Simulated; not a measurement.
# What PBE and CCSD(T) cost for B2Si2

B2Si2 has 4 atoms, and is taken here as neutral and with spin multiplicity 5, which need not be its ground state. A run at the CCSD(T)/def2-TZVPP level (146 basis functions) took 8.5 s, on 4 threads of an Arm Neoverse V2, building on an earlier run. Every run below took under a minute.

Neighbour distances: B–Si 1.96 Å, B–B 1.65 Å. Single points, computed with an electronic-structure code. Settings: unrestricted; no search from other starts. Each one ran with 4 threads of an Arm Neoverse V2.

| Method | Basis | Energy (hartree) | Correlation energy (hartree) | Wall time | Notes |
| --- | --- | --- | --- | --- | --- |
| PBE-D4 | def2-TZVP (136 functions) | −628.11257 | – | 1.5 s | started from an earlier run |
| revPBE-D4 | def2-TZVP (136 functions) | −628.36576 | – | 1.4 s | started from an earlier run |
| B97M-V | def2-TZVP (136 functions) | −628.34960 | – | 5.0 s | started from an earlier run |
| r²SCAN-D4 | def2-TZVP (136 functions) | −628.39107 | – | 3.7 s | started from an earlier run |
| HF | STO-3G (28 functions) | −619.59204 | – | 0.10 s |  |
| CAM-B3LYP-D4 | def2-TZVP (136 functions) | −628.41314 | – | 2.3 s | started from an earlier run |
| PBE0-D4 | def2-TZVP (136 functions) | −628.15798 | – | 1.9 s | started from an earlier run |
| ωB97X-V | def2-TZVP (136 functions) | −628.32376 | – | 13 s | started from an earlier run |
| MP2 | def2-TZVP (136 functions) | −627.35453 | −0.35341 | 1.5 s | 12 frozen orbitals; started from an earlier run |
| RPA@PBE | def2-TZVP (136 functions) | −627.61406 | −0.65662 | 1.9 s | 12 frozen orbitals; started from an earlier run |
| CCSD(T) | def2-TZVPP (146 functions) | −627.42740 | −0.42615 | 8.5 s | 12 frozen orbitals; started from an earlier run |

No ratio to PBE-D4/def2-TZVP is drawn for the higher levels, because of different settings or a start from an earlier run. ⟨S²⟩ of the unrestricted determinant reaches 6.18, against 6.00 for a pure spin state. The T1 diagnostic reaches 0.072, so coupled cluster is less dependable here than usual.

The CCSD(T)/def2-TZVPP run was launched with `dft run in.yaml --threads 4 --pin off --events-out ev --progress --plain --max-ram 3916MiB`.

Times are wall-clock times, each measured once on a shared host, where other jobs can slow it. The times of the program are those of a development build of December 2026. Results belong to these settings; their convergence is not shown here.
